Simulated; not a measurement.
# Timings for AlSi2H7O3: HF and r²SCAN

AlSi2H7O3 (SMILES O[SiH2]O[SiH2][O][AlH2]) has 13 atoms, and is taken here as neutral and with spin multiplicity 1. A run at the r²SCAN-D4/def2-SVP level (131 basis functions) took 4.2 s, on 2 threads of an Arm Neoverse V1. Every run below took under ten seconds.

Neighbour distances include: Si–O 1.62 to 1.63 Å, Al–O 1.67 Å, Si–H 1.46 to 1.48 Å, Al–H 1.54 Å. Single points, run with an electronic-structure code. Each one ran with 2 threads of an Arm Neoverse V1.

| Method | Basis | Energy (hartree) | HOMO–LUMO gap (eV) | Wall time | Notes |
| --- | --- | --- | --- | --- | --- |
| r²SCAN-D4 | def2-SVP (131 functions) | −1050.87325 | 5.76 | 4.2 s | no search from other starts |
| HF | STO-3G (49 functions) | −1035.93778 | – | 0.28 s |  |

No cost ratio is given, since the runs differ in settings.

The r²SCAN-D4/def2-SVP run was launched with `dft run input.yaml --threads 2 --pin off --max-ram 6090MiB --events-out events.jsonl --progress --plain --runs-dir runs`.

Times are wall-clock times, each measured once on a host shared with other jobs, which makes it rough. The program was a development build of December 2026, and later builds may differ in speed. Unless noted, its times include a search for a lower state from other starts. The results hold for the settings shown, and need not be converged.
